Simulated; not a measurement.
# CH3AlFSi at 6 levels of theory: results, times and hardware

CH3AlFSi has 7 atoms, and is taken here with a charge of −1 and with spin multiplicity 1. A run at the CCSD(T)/def2-TZVPPD level (224 basis functions) needed 71 s, on 2 threads of an Arm Neoverse V2.

Neighbour distances include: Al–Si 2.64 Å, Si–C 1.78 Å, Al–C 1.93 Å, Si–H 1.54 Å. No bond of normal length joins HF and CH2AlSi, which come within 1.89 Å. Single points, run with an electronic-structure code. Settings: def2-TZVPPD (224 functions). Hardware for each run: 2 threads of an Arm Neoverse V2.

| Method | Energy (hartree) | Correlation energy (hartree) | HOMO–LUMO gap (eV) | Wall time | Notes |
| --- | --- | --- | --- | --- | --- |
| PBE-D4 | −671.31699 | – | – | 2.6 s |  |
| r²SCAN-D4 | −671.61504 | – | – | 4.8 s |  |
| B3LYP-D4 | −671.79490 | – | – | 3.6 s |  |
| PBE0-D4 | −671.36122 | – | 3.70 | 3.3 s |  |
| ωB97M-V | −671.65594 | – | – | 12 s |  |
| CCSD(T) | −670.62062 | −0.69784 | – | 71 s | 12 frozen orbitals |

On like hardware and at like settings, r²SCAN-D4 took about 1.8 times as long as PBE-D4, ωB97M-V about 4.6 times and CCSD(T) about 27 times.

The CCSD(T) run was launched with `dft run in.yaml --threads 2 --pin off --events-out ev --progress --plain --max-ram 4352MiB`.

Each time is the wall time of a single run on a host shared with other jobs, which makes it rough. The times of the program are those of a development build of December 2026. Unless noted, its times include a search for a lower state from other starts. Results belong to these settings; their convergence is not shown here.
